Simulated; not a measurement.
# The cost of calculations on GaPb30Te32

The system is a supercell of composition GaPb30Te32 with a charge of +1 per cell. A run at the HSE06 level (63 atoms, 1×1×1 shifted k mesh) finished in 2.5 min, on one NVIDIA H100 GPU and 4 threads of an AMD EPYC 7R13 (Zen 3).

Cell: 63 atoms, edges of 12.880 Å, angles of 90°, 33.92 Å³ per atom. Single point with forces, populations and analysis of states, run with an electronic-structure code. Settings: plane waves to 420 eV with PAW; a 1×1×1 shifted k mesh; no spin polarisation; symmetry off. HSE06 took 2.5 min on one NVIDIA H100 GPU and 4 threads of an AMD EPYC 7R13 (Zen 3). Result: largest force 0.086 eV/Å.

At one k point in this cell, the results of HSE06 may be off.

Starting cell: 63 atoms, edges of 12.880 Å, angles of 90°, 33.92 Å³ per atom. Its atoms' positions may differ from those above. Relaxation of the atoms, computed with an electronic-structure code. Further output: populations and fields on a grid. Settings: plane waves to 420 eV with PAW; a 1×1×1 shifted k mesh; no spin polarisation; symmetry off. PBEsol took 23 s on one NVIDIA H100 GPU and 4 threads of an AMD EPYC 7R13 (Zen 3). Result: gap 0.04 eV.

The HSE06 run was launched with `dft run in.yaml --threads 4 --pin off --max-ram 42750MiB --runs-dir r --events-out ev --progress --plain --backend cuda --devices 0, --max-vram 37GiB`.

Each time is the wall time of a single run on a host shared with other jobs, which makes it rough. Other jobs may have used the GPU too. The program was a development build of December 2026, and later builds may differ in speed. Gaps lie between the cell's highest filled and lowest empty level on the k mesh. Results belong to these settings; their convergence is not shown here.
